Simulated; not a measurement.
# How long does CCSD(T) take for B6Si2?

B6Si2 has 8 atoms, and is taken here with a charge of −1 and with spin multiplicity 2. A run at the CCSD(T)/def2-SVPD level (168 basis functions) finished in 1.7 min, on 4 threads of an Arm Neoverse V2, building on an earlier run. Every run below took under five minutes.

Neighbour distances: Si–Si 2.37 Å, B–Si 1.86 to 2.39 Å, B–B 1.53 to 1.81 Å. Single points, computed with an electronic-structure code. Settings: unrestricted; no search from other starts. Each run used 4 threads of an Arm Neoverse V2.

| Method | Basis | Energy (hartree) | Correlation energy (hartree) | Wall time | Notes |
| --- | --- | --- | --- | --- | --- |
| PBE-D4 | def2-TZVPD (308 functions) | −727.53591 | – | 10 s | started from an earlier run; also forces |
| r²SCAN-D4 | def2-TZVPD (308 functions) | −727.89436 | – | 20 s | started from an earlier run |
| HF | STO-3G (48 functions) | −716.92649 | – | 0.40 s |  |
| PBE0-D4 | def2-TZVPD (308 functions) | −727.59299 | – | 46 s | started from an earlier run |
| r²SCANh-D4 | def2-TZVPD (308 functions) | −727.88137 | – | 70 s | started from an earlier run |
| ωB97M-V | def2-TZVPD (308 functions) | −727.91493 | – | 1.9 min | started from an earlier run |
| MP2 | def2-TZVPD (308 functions) | −726.60955 | −0.81593 | 43 s | 16 frozen orbitals; started from an earlier run |
| CCSD(T) | def2-SVPD (168 functions) | −726.24825 | −0.80366 | 1.7 min | 16 frozen orbitals; started from an earlier run |

No ratio to PBE-D4/def2-TZVPD is drawn for the higher levels, since the runs differ in settings. The highest filled level lies above zero in at least one run, where the extra charge is then held only by the finite basis. ⟨S²⟩ of the unrestricted determinant reaches 1.31, against 0.75 for a pure spin state. The T1 diagnostic reaches 0.055, so coupled cluster is less dependable here than usual.

The CCSD(T)/def2-SVPD run was launched with `dft run in.yaml --threads 4 --pin off --events-out ev --progress --plain --max-ram 4787MiB`.

Each time is the wall time of a single run on a host shared with other jobs, which makes it rough. The program was a development build of December 2026, and later builds may differ in speed. The results hold for the settings shown, and need not be converged.
